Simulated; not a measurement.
# The cost of calculations on CH8S2Si2

CH8S2Si2 (SMILES [SiH3]C([SiH3])SS) has 13 atoms, and is taken here as neutral and with spin multiplicity 1. A run at the CCSD(T)/def2-TZVPP level (311 basis functions) finished in 15 min, on 4 threads of an Arm Neoverse V1.

Neighbour distances include: S–S 2.04 Å, C–S 1.82 Å, Si–C 1.88 to 1.89 Å, S–H 1.35 Å. Single points, computed with an electronic-structure code. Hardware for each run: 4 threads of an Arm Neoverse V1.

| Method | Basis | Energy (hartree) | Correlation energy (hartree) | HOMO–LUMO gap (eV) | Dipole (D) | Wall time | Notes |
| --- | --- | --- | --- | --- | --- | --- | --- |
| LDA | def2-TZVPP (311 functions) | −1412.86181 | – | 3.80 | – | 2.1 s |  |
| revPBE-D4 | def2-TZVPP (311 functions) | −1418.10071 | – | 3.97 | – | 3.3 s |  |
| B97M-V | def2-TZVPP (311 functions) | −1417.99333 | – | 4.54 | – | 15 s |  |
| r²SCAN-D4 | def2-TZVPP (311 functions) | −1418.21223 | – | 4.36 | 1.15 | 8.0 s | also forces |
| HSE06-D4 | def2-TZVPP (311 functions) | −1417.74831 | – | 5.29 | – | 6.5 s |  |
| PBE0-D4 | def2-TZVPP (311 functions) | −1417.77999 | – | 6.06 | – | 6.0 s |  |
| r²SCAN0-D4 | def2-TZVPP (311 functions) | −1418.19404 | – | 6.33 | – | 9.0 s |  |
| PBE-QIDH | def2-TZVPP (311 functions) | −1417.42196 | – | – | – | 10 s | 21 frozen orbitals |
| MP2 | aug-pcseg-2 (430 functions) | −1416.55651 | −1.05260 | – | – | 31 s | no frozen orbitals |
| RPA@PBE | def2-TZVPP (311 functions) | −1416.84581 | −1.41422 | – | – | 8.0 s | 21 frozen orbitals |
| CCSD(T) | def2-TZVPP (311 functions) | −1416.41142 | −0.90348 | – | – | 15 min | 21 frozen orbitals |

On like hardware and at like settings, PBE-QIDH/def2-TZVPP took about 4.7 times as long as LDA/def2-TZVPP, RPA@PBE/def2-TZVPP about 3.8 times and CCSD(T)/def2-TZVPP about 430 times. No ratio to LDA/def2-TZVPP is drawn for r²SCAN-D4/def2-TZVPP or MP2/aug-pcseg-2, since the runs differ in settings.

The CCSD(T)/def2-TZVPP run was launched with `dft run in.yaml --threads 4 --pin off --events-out ev --progress --plain --max-ram 10444MiB`.

Each time is the wall time of a single run on a host shared with other jobs, which makes it rough. The program was a development build of December 2026, and later builds may differ in speed. Unless noted, its times include a search for a lower state from other starts. The results hold for the settings shown, and need not be converged.
